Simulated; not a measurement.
# How long does B3LYP take for CH5BSSi?

CH5BSSi (SMILES BC([SiH3])=S) has 9 atoms, and is taken here as neutral and with spin multiplicity 1. A geometry optimisation at the B3LYP/6-31G* level (78 basis functions) needed 1.9 min, on 1 thread of an Arm Neoverse V1.

Neighbour distances at the start include: C–S 1.46 Å, Si–C 1.83 Å, B–C 1.50 Å, Si–H 1.41 to 1.52 Å. Geometry optimisations, computed with an electronic-structure code.

| Method | Basis | Energy (hartree) | Dipole (D) | Wall time | Hardware |
| --- | --- | --- | --- | --- | --- |
| PBE-D4 | def2-SVP (89 functions) | −752.91398 | 2.10 | 41 s | 2 threads, Arm Neoverse V1 |
| B3LYP | 6-31G* (78 functions) | −753.60321 | 1.89 | 1.9 min | 1 thread, Arm Neoverse V1 |
| CAM-B3LYP-D4 | STO-3G (33 functions) | −744.98873 | 3.08 | 51 s | 1 thread, Arm Neoverse V1 |

No ratio to PBE-D4/def2-SVP is drawn for B3LYP/6-31G* or CAM-B3LYP-D4/STO-3G, since the runs differ in hardware and settings.

The B3LYP/6-31G* run was launched with `dft run input.yaml --threads 1 --pin off --max-ram 2048MiB --backend cpu --events-out ev --progress --plain --runs-dir out`.

Each time is the wall time of a single run on a shared host, where other jobs can slow it. The program was a development build of December 2026, and later builds may differ in speed. Unless noted, its times include a search for a lower state from other starts. Results belong to these settings; their convergence is not shown here.
